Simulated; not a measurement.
# What PBE and CCSD(T) cost for Br2F

Br2F (SMILES BrBr.[F-]) has 3 atoms, and is taken here with a charge of −1 and with spin multiplicity 1. A run at the CCSD(T)/def2-TZVPPD level (154 basis functions) took 7.0 s, on 4 threads of an Intel Xeon 6975P-C (Granite Rapids). Every run below took under ten seconds.

Neighbour distances: Br–Br 2.56 Å. No bond of normal length joins F and Br2, which come within 2.94 Å. Single points, computed with an electronic-structure code. Settings: def2-TZVPPD (154 functions). Each one ran with 4 threads of an Intel Xeon 6975P-C (Granite Rapids).

| Method | Energy (hartree) | Correlation energy (hartree) | HOMO–LUMO gap (eV) | Wall time | Notes |
| --- | --- | --- | --- | --- | --- |
| PBE-D4 | −5247.39246 | – | – | 1.6 s |  |
| r²SCAN-D4 | −5248.17032 | – | – | 2.9 s |  |
| B3LYP-D4 | −5248.30525 | – | – | 1.0 s |  |
| PBE0-D4 | −5247.54174 | – | 2.80 | 0.90 s |  |
| ωB97M-V | −5247.91193 | – | – | 2.1 s |  |
| CCSD(T) | −5245.17808 | −0.88481 | – | 7.0 s | 19 frozen orbitals |

At the same numerical settings on the same kind of machine, r²SCAN-D4 took about 1.8 times as long as PBE-D4, ωB97M-V about 1.4 times and CCSD(T) about 4.5 times. No ratio to PBE-D4 is drawn for PBE0-D4, because of a very short run.

The CCSD(T) run was launched with `dft run in.yaml --threads 4 --pin off --events-out ev --progress --plain --max-ram 9574MiB`.

Times are wall-clock times, each measured once on a shared host, where other jobs can slow it. The program was a development build of December 2026, and later builds may differ in speed. Unless noted, its times include a search for a lower state from other starts. Results belong to these settings; their convergence is not shown here.
